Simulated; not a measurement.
# CH7BSiZn: results and run times by method

CH7BSiZn (SMILES BC[SiH+][ZnH2-]) has 11 atoms, and is taken here as neutral and with spin multiplicity 1. A run at the r²SCAN-D4/def2-SVP level (112 basis functions) finished in 4.8 s, on 2 threads of an AMD EPYC (Zen 3).

Neighbour distances include: Zn–Si 2.49 Å, Si–C 1.94 Å, B–C 1.55 Å, Zn–H 1.51 to 1.53 Å. Single points, run with an electronic-structure code. Each run used 2 threads of an AMD EPYC (Zen 3).

| Method | Basis | Energy (hartree) | Wall time | Notes |
| --- | --- | --- | --- | --- |
| r²SCAN-D4 | def2-SVP (112 functions) | −2135.45145 | 4.8 s | no search from other starts |
| HF | STO-3G (44 functions) | −2108.60619 | 4.2 s |  |

No ratio is drawn from the two times, since the runs differ in settings.

The r²SCAN-D4/def2-SVP run was launched with `dft run input.yaml --threads 2 --pin off --max-ram 4350MiB --events-out events.jsonl --progress --plain --runs-dir runs`.

Times are wall-clock times, each measured once on a shared host, where other jobs can slow it. The program was a development build of December 2026, and later builds may differ in speed. Unless noted, its times include a search for a lower state from other starts. Results belong to these settings; their convergence is not shown here.
